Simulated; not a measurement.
# Timings for CsLi2F3: PBEsol and r²SCAN

The system is a crystal of composition CsLi2F3. A relaxation of cell and atoms at the r²SCAN+rVV10 level (6 atoms, 8×8×8 k mesh) needed 1.7 min, on 2 threads of an Arm Neoverse V2.

Starting cell: 6 atoms, space group Immm, edges of 6.023 Å, angles of 149.3°, 123.5° and 65.7°, 15.32 Å³ per atom. Relaxation of cell and atoms, run with an electronic-structure code. Settings: plane waves to 500 eV with PAW; an 8×8×8 k mesh; no spin polarisation. r²SCAN+rVV10 took 1.7 min on 2 threads of an Arm Neoverse V2. Result: relaxed volume 15.26 Å³/atom, gap 6.44 eV.

Starting cell: 6 atoms, space group Immm, edges of 5.942 Å, angles of 146.7°, 132.1° and 59.5°, 14.11 Å³ per atom. Relaxation of cell and atoms, run with an electronic-structure code. Further output: fields on a grid. Settings: plane waves to 420 eV with PAW; an 8×8×8 k mesh; no spin polarisation. PBEsol took 3.5 min on 2 threads of an Arm Neoverse N1. Result: relaxed volume 15.32 Å³/atom, gap 5.78 eV.

The r²SCAN+rVV10 run was launched with `dft run input.yaml --threads 2 --pin off --max-ram 2211MiB --backend cpu --events-out ev --progress --plain --runs-dir out`.

Each time is the wall time of a single run on a host shared with other jobs, which makes it rough. The times of the program are those of a development build of December 2026. Gaps are read on the k mesh, which can miss the band edges. The results hold for the settings shown, and need not be converged.
